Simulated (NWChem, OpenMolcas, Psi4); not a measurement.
# How long does CCSD(T) take for CH3Cl2Si?

CH3Cl2Si has 7 atoms, and is taken here with a charge of +1 and with spin multiplicity 1. A run at the CCSD(T)/6-31G* level (74 basis functions) took 20 s in Psi4, on 1 thread of an Intel Xeon Platinum 8259CL (Cascade Lake).

Neighbour distances: Si–Cl 2.05 Å, Si–C 1.82 Å, Si–H 1.48 Å, C–H 1.08 to 1.09 Å. Single points, computed with Psi4 1.11. Settings: 6-31G* (74 functions). Each run used 1 thread of an Intel Xeon Platinum 8259CL (Cascade Lake).

| Method | Energy (hartree) | Correlation energy (hartree) | HOMO–LUMO gap (eV) | Wall time | Notes |
| --- | --- | --- | --- | --- | --- |
| BLYP | −1249.39871 | – | 0.78 | 15 s |  |
| SVWN5 | −1244.91461 | – | 0.62 | 12 s |  |
| TPSS | −1249.50613 | – | 0.93 | 67 s |  |
| r²SCAN | −1249.31570 | – | 1.00 | 63 s |  |
| HF | −1247.20741 | – | 9.40 | 4.2 s |  |
| PBE0 | −1248.94865 | – | 2.56 | 26 s |  |
| ωB97M-V | −1249.33730 | – | 6.61 | 4.7 min |  |
| ωB97X-V | −1249.22286 | – | 6.76 | 3.2 min |  |
| DSD-PBEP86 | −1248.33613 | – | – | 21 s | 16 frozen orbitals; density fitting for correlation |
| MP2 | −1247.63009 | −0.42268 | – | 6.9 s | 16 frozen orbitals |
| MP3 | −1247.67497 | −0.46756 | – | 12 s | 16 frozen orbitals |
| CCSD(T) | −1247.69816 | −0.49075 | – | 20 s | 16 frozen orbitals |

On like hardware and at like settings, TPSS took about 4.4 times as long as BLYP. No ratio to BLYP is drawn for the other higher levels, because of different settings or possibly different loads on the hosts. MP2 gives 86 % of the correlation energy of CCSD(T).

The geometry is the same as above. Single points, computed with OpenMolcas 26.06. Settings: 6-31G* (74 functions). Each run used 1 thread of an Arm Neoverse N1.

| Method | Energy (hartree) | Correlation energy (hartree) | HOMO–LUMO gap (eV) | Notes |
| --- | --- | --- | --- | --- |
| PBE | −1248.84498 | – | 0.72 |  |
| r²SCAN | −1249.31587 | – | 1.00 |  |
| HF | −1247.20741 | – | 9.40 |  |
| B3LYP | −1249.47328 | – | 2.22 |  |
| B2PLYP | −1248.94665 | – | – | 16 frozen orbitals |
| MP2 | −1247.63009 | −0.42268 | – | 16 frozen orbitals |
| CCSD(T) | −1247.69816 | −0.49075 | – | 16 frozen orbitals |

MP2 gives 86 % of the correlation energy of CCSD(T).

The geometry is the same as above. Single points, computed with NWChem 7.3.0. Settings: 6-31G* (74 functions). Each one ran with 1 thread of an Intel Xeon at 2.3 GHz.

| Method | Energy (hartree) | Correlation energy (hartree) | HOMO–LUMO gap (eV) | Notes |
| --- | --- | --- | --- | --- |
| SVWN5 | −1244.91461 | – | – |  |
| HF | −1247.20741 | – | 9.40 |  |
| PBE0 | −1248.94865 | – | 2.56 |  |
| MP2 | −1247.63009 | −0.42268 | – | 16 frozen orbitals |
| CCSD(T) | −1247.69816 | −0.49075 | – | 16 frozen orbitals |

MP2 gives 86 % of the correlation energy of CCSD(T).

The CCSD(T) (Psi4) run was launched with `psi4 input.inp input.out -n 1`.

Each time is the wall time of a single run on a shared host, where other jobs can slow it. The results hold for the settings shown, and need not be converged.
